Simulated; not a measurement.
# How long does r²SCAN take for C3H11AlN?

C3H11AlN (SMILES C[CH2][AlH][NH2+]C) has 16 atoms, and is taken here with a charge of +1 and with spin multiplicity 1. A run at the r²SCAN-D4/def2-SVP level (129 basis functions) needed 2.7 s, on 2 threads of an Arm Neoverse V1.

Neighbour distances include: Al–N 2.01 Å, Al–C 1.96 Å, C–N 1.48 Å, C–C 1.55 Å. Single points, run with an electronic-structure code. Each one ran with 2 threads of an Arm Neoverse V1.

| Method | Basis | Energy (hartree) | Wall time | Notes |
| --- | --- | --- | --- | --- |
| r²SCAN-D4 | def2-SVP (129 functions) | −417.55221 | 2.7 s | no search from other starts |
| HF | STO-3G (40 functions) | −411.30597 | 0.20 s |  |

No cost ratio is given, since the runs differ in settings.

The r²SCAN-D4/def2-SVP run was launched with `dft run input.yaml --threads 2 --pin off --max-ram 4350MiB --events-out events.jsonl --progress --plain --runs-dir runs`.

Each time is the wall time of a single run on a host shared with other jobs, which makes it rough. The times of the program are those of a development build of December 2026. Unless noted, its times include a search for a lower state from other starts. The results hold for the settings shown, and need not be converged.
